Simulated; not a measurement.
# How long does CCSD(T) take for C2H10AlNSi?

C2H10AlNSi (SMILES C[SiH](C)[AlH][NH2]) has 15 atoms, and is taken here as neutral and with spin multiplicity 1. A run at the CCSD(T)/def2-TZVPP level (317 basis functions) finished in 21 min, on 4 threads of an Arm Neoverse V1.

Neighbour distances include: Al–Si 2.46 Å, Si–C 1.89 Å, Al–N 1.77 Å, Si–H 1.50 Å. Single points, run with an electronic-structure code. Hardware for each run: 4 threads of an Arm Neoverse V1.

| Method | Basis | Energy (hartree) | Correlation energy (hartree) | HOMO–LUMO gap (eV) | Dipole (D) | Wall time | Notes |
| --- | --- | --- | --- | --- | --- | --- | --- |
| PBE-D4 | def2-TZVPP (317 functions) | −668.56023 | – | 4.14 | 1.47 | 3.8 s | also forces |
| r²SCAN-D4 | def2-TZVPP (317 functions) | −668.89450 | – | 4.60 | 1.47 | 7.5 s | also forces |
| B3LYP-D4 | def2-TZVPP (317 functions) | −669.10282 | – | 5.62 | 1.37 | 8.0 s | also forces |
| PBE0-D4 | def2-TZVPP (317 functions) | −668.63436 | – | 5.97 | – | 4.7 s |  |
| ωB97X-V | def2-TZVPP (317 functions) | −668.90383 | – | 10.10 | – | 13 s |  |
| B2PLYP | def2-TZVPP (317 functions) | −668.66463 | – | – | – | 9.5 s | 13 frozen orbitals |
| MP2 | def2-QZVPP (611 functions) | −667.83953 | −0.83330 | – | – | 39 s | 13 frozen orbitals |
| CCSD(T) | def2-TZVPP (317 functions) | −667.85858 | −0.87517 | – | – | 21 min | 13 frozen orbitals |

With matching settings and hardware, r²SCAN-D4/def2-TZVPP took about 2.0 times as long as PBE-D4/def2-TZVPP, and B3LYP-D4/def2-TZVPP about 2.1 times. No ratio to PBE-D4/def2-TZVPP is drawn for the other higher levels, since the runs differ in settings.

The CCSD(T)/def2-TZVPP run was launched with `dft run in.yaml --threads 4 --pin off --events-out ev --progress --plain --max-ram 10444MiB`.

Times are wall-clock times, each measured once on a shared host, where other jobs can slow it. The times of the program are those of a development build of December 2026. Unless noted, its times include a search for a lower state from other starts. The results hold for the settings shown, and need not be converged.
